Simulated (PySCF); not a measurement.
# C5H4BrClO2Si: results and run times by method

C5H4BrClO2Si (SMILES O=C(Br)c1oc(Cl)cc1[SiH3]) has 14 atoms, and is taken here as neutral and with spin multiplicity 1. An NMR calculation at the PBE0/pcSseg-1 level (228 basis functions) took 45 s in PySCF, on 1 thread of an Arm Neoverse V1. Every run below took under five minutes.

Neighbour distances include: C–Br 1.94 Å, C–Cl 1.69 Å, Si–C 1.88 Å, C–O 1.19 to 1.35 Å. NMR calculations, run with PySCF 2.14.0 (with in-house routines). Settings: pcSseg-1 (228 functions); density fitting. Hardware for each run: 1 thread of an Arm Neoverse V1.

| Method | Mean C shielding (ppm) | Mean H shielding (ppm) | HOMO–LUMO gap (eV) | Wall time | Notes |
| --- | --- | --- | --- | --- | --- |
| KT2 | 46.6 | 26.21 | 3.27 | 60 s |  |
| PBE0 | 36.9 | 26.21 | 5.00 | 45 s | continuum solvent, cyclohexane |

No cost ratio is given, since the runs differ in settings.

Times are wall-clock times, each measured once on a host shared with other jobs, which makes it rough. The results hold for the settings shown, and need not be converged.
